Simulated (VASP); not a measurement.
# How long does r²SCAN take for CrAlO3?

The system is a crystal of composition CrAlO3. A run at the r²SCAN level (10 atoms, 6×6×6 k mesh) took 90 min in VASP, with 1 MPI rank on an Intel Xeon Platinum 8481C (Sapphire Rapids).

Cell: 10 atoms, space group R32, edges of 5.292 Å, angles of 55.3°, 9.34 Å³ per atom. Single points with forces, stress and populations, computed with VASP 6.6.1. Settings: a 6×6×6 k mesh; spin-polarised.
- PBE+U (plane waves to 600 eV with PAW (Al, Cr_pv, O); U = 3.7 eV on Cr): 5.3 min with 1 MPI rank on an Intel Xeon Platinum 8488C (Sapphire Rapids); gap 3.35 eV, pressure 3.9 GPa, largest force 0.404 eV/Å, net moment 6.00 μB
- r²SCAN (plane waves to 660 eV with PAW (Al, Cr_pv, O)): 90 min with 1 MPI rank on an Intel Xeon Platinum 8481C (Sapphire Rapids); gap 1.73 eV, pressure −6.0 GPa, largest force 0.212 eV/Å, net moment 6.00 μB

No ratio is drawn from the two times, since the runs differ in hardware and settings. The time of r²SCAN includes a first step with PBE, which took 21 min. A busy host probably lengthened the run of r²SCAN.

Each step of the r²SCAN run was launched with `mpirun -np 1 vasp_std > vasp.out`.

Times are wall-clock times, each measured once on a shared host, where other jobs can slow it. Gaps are read on the k mesh, which can miss the band edges. Results belong to these settings; their convergence is not shown here.
